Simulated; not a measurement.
# The cost of calculations on BSi2H6OF3

BSi2H6OF3 has 13 atoms, and is taken here as neutral and with spin multiplicity 1. A run at the CCSD(T)/def2-SVP level (136 basis functions) took 45 s, on 2 threads of an Arm Neoverse V1.

Neighbour distances include: Si–F 1.60 to 2.02 Å, Si–O 1.73 to 1.74 Å, B–F 1.47 Å, B–O 1.59 Å. Single points, run with an electronic-structure code. Each one ran with 2 threads of an Arm Neoverse V1.
- MP2 (def2-TZVPP, 323 functions; 15 frozen orbitals): 15 s; energy −981.04189 hartree, correlation energy −1.35261 hartree
- CCSD(T) (def2-SVP, 136 functions; 15 frozen orbitals): 45 s; energy −980.07253 hartree, correlation energy −1.10641 hartree

No cost ratio is given, since the runs differ in settings.

The CCSD(T)/def2-SVP run was launched with `dft run input.yaml --threads 2 --pin off --max-ram 6090MiB --events-out events.jsonl --progress --plain --runs-dir runs`.

Times are wall-clock times, each measured once on a host shared with other jobs, which makes it rough. The times of the program are those of a development build of December 2026. Unless noted, its times include a search for a lower state from other starts. Results belong to these settings; their convergence is not shown here.
